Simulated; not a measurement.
Be2Cr: results and run times by method

The system is a crystal of composition Be2Cr. A relaxation of cell and atoms at the r²SCAN level (12 atoms, 6×6×4 k mesh) took 5.8 min, on 1 thread of an Arm Neoverse V2. Every run below took under ten minutes.

Starting cell: 12 atoms, space group P6_3/mmc, edges of 4.313, 4.313 and 7.100 Å, angles of 90°, 90° and 120°, 9.53 Å³ per atom. Relaxations of cell and atoms, computed with an electronic-structure code. Further output: populations. Settings: a 6×6×4 k mesh; spin-polarised.

Method  Basis        Relaxed volume (Å³/atom)  Gap (eV)  Wall time  Hardware                                                Notes
PBE     PAW, 420 eV  9.02                      0.23      3.9 min    1 thread, Intel Xeon at 2.5 GHz (Skylake/Cascade Lake)
r²SCAN  PAW, 500 eV  9.48                      0.84      5.8 min    1 thread, Arm Neoverse V2                               also fields on a grid

No ratio is drawn from the two times, since the runs differ in hardware and settings.

The r²SCAN run was launched with:
    dft run input.yaml --threads 1 --pin off --max-ram 2560MiB --backend cpu --events-out ev --progress --plain --runs-dir out

Times are wall-clock times, each measured once on a host shared with other jobs, which makes it rough. The program was a development build of December 2026, and later builds may differ in speed. With spin, its times can include a search for a lower state. Gaps are read on the k mesh, which can miss the band edges. Some runs may not have reached the lowest state. The results hold for the settings shown, and need not be converged.
